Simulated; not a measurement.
# NaSiH2SF: results and run times by method

NaSiH2SF has 6 atoms, and is taken here as neutral and with spin multiplicity 3, which need not be its ground state. A run at the PBE0/def2-TZVPD level (182 basis functions) took 38 s, on 1 thread of an Arm Neoverse V1. Every run below took under a minute.

Neighbour distances include: Si–S 2.05 Å, Na–S 2.62 Å, Na–Si 3.01 Å, Si–F 1.72 Å. Single point, run with an electronic-structure code. Settings: def2-TZVPD (182 functions); unrestricted. PBE0 took 38 s on 1 thread of an Arm Neoverse V1. Result: energy −950.63584 hartree.

Another geometry was used too. Neighbour distances include: Si–S 2.05 Å, Na–S 2.59 Å, Na–Si 2.99 Å, Si–F 1.69 Å. Single point, run with an electronic-structure code. Settings: def2-SVP (75 functions); unrestricted; no search from other starts. r²SCAN-D4 took 6.6 s on 1 thread of an Arm Neoverse V1. Result: energy −950.54208 hartree.

The PBE0/def2-TZVPD run was launched with `dft run input.yaml --threads 1 --pin off --max-ram 2610MiB --events-out events.jsonl --progress --plain --runs-dir runs`.

Times are wall-clock times, each measured once on a shared host, where other jobs can slow it. The program was a development build of December 2026, and later builds may differ in speed. Unless noted, its times include a search for a lower state from other starts. Results belong to these settings; their convergence is not shown here.
